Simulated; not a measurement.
# How long does r²SCAN take for MgAuI3?

The system is a crystal of composition MgAuI3. A relaxation of cell and atoms at the r²SCAN+rVV10 level (10 atoms, 4×4×4 k mesh) took 2.0 min, on 4 threads of an Arm Neoverse V1. Every run below took under five minutes.

Starting cell: 10 atoms, space group R-3c, edges of 7.963 Å, angles of 55.4°, 31.88 Å³ per atom. Relaxation of cell and atoms, run with an electronic-structure code. Settings: plane waves to 500 eV with PAW; a 4×4×4 k mesh; no spin polarisation. r²SCAN+rVV10 took 2.0 min on 4 threads of an Arm Neoverse V1. Result: relaxed volume 32.21 Å³/atom, gap 1.94 eV.

Starting cell: 10 atoms, space group R3c, edges of 8.286 Å, angles of 58.7°, 39.06 Å³ per atom. Relaxation of cell and atoms, computed with an electronic-structure code. Settings: plane waves to 420 eV with PAW; a 4×4×4 k mesh; no spin polarisation. PBEsol took 2.9 min on 4 threads of an Arm Neoverse V1. Result: relaxed volume 31.88 Å³/atom, gap 1.28 eV.

The r²SCAN+rVV10 run was launched with `dft run input.yaml --threads 4 --pin off --max-ram 4608MiB --backend cpu --events-out ev --progress --plain --runs-dir out`.

Each time is the wall time of a single run on a shared host, where other jobs can slow it. The times of the program are those of a development build of December 2026. Gaps are read on the k mesh, which can miss the band edges. The results hold for the settings shown, and need not be converged.
